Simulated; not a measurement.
Timings for C2H6BKO: HF and r²SCAN

C2H6BKO has 11 atoms, and is taken here as neutral and with spin multiplicity 1. A run at the r²SCAN-D4/def2-SVP level (110 basis functions) needed 6.3 s, on 2 threads of an AMD EPYC (Zen 3). Every run below took under ten seconds.

Neighbour distances include: K–O 3.27 Å, K–C 2.91 to 3.33 Å, K–B 3.00 Å, B–O 1.33 Å. No bond of normal length joins C2H4BKO, H and H, which come within 0.79 Å. Single points, computed with an electronic-structure code. Each one ran with 2 threads of an AMD EPYC (Zen 3).

Method     Basis                     Energy (hartree)  Wall time  Notes
r²SCAN-D4  def2-SVP (110 functions)  −779.33742        6.3 s      no search from other starts
HF         STO-3G (39 functions)     −769.40771        0.83 s

No ratio is drawn from the two times, since the runs differ in settings.

The r²SCAN-D4/def2-SVP run was launched with:
    dft run input.yaml --threads 2 --pin off --max-ram 4350MiB --events-out events.jsonl --progress --plain --runs-dir runs

Times are wall-clock times, each measured once on a shared host, where other jobs can slow it. The times of the program are those of a development build of December 2026. Unless noted, its times include a search for a lower state from other starts. Results belong to these settings; their convergence is not shown here.
